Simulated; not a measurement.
# The cost of calculations on SbHClF

SbHClF (SMILES [F][SbH][Cl]) has 4 atoms, and is taken here as neutral and with spin multiplicity 1. A geometry optimisation at the B3LYP-D4/def2-TZVP level (124 basis functions) finished in 20 s, on 1 thread of an Arm Neoverse V2. Every run below took under a minute.

Neighbour distances at the start: Sb–Cl 2.39 Å, Sb–F 1.96 Å, Sb–H 1.75 Å. Geometry optimisations, run with an electronic-structure code. Settings: def2-TZVP (124 functions); core potential. Each one ran with 1 thread of an Arm Neoverse V2.

| Method | Energy (hartree) | Dipole (D) | Wall time |
| --- | --- | --- | --- |
| LDA | −798.52447 | 2.84 | 11 s |
| B3LYP-D4 | −801.12140 | 3.17 | 20 s |

No ratio is drawn from the two times, because of possibly different numbers of steps.

The B3LYP-D4 run was launched with `dft run input.yaml --threads 1 --pin off --max-ram 2560MiB --backend cpu --events-out ev --progress --plain --runs-dir out`.

Times are wall-clock times, each measured once on a shared host, where other jobs can slow it. The times of the program are those of a development build of December 2026. Unless noted, its times include a search for a lower state from other starts. The results hold for the settings shown, and need not be converged.
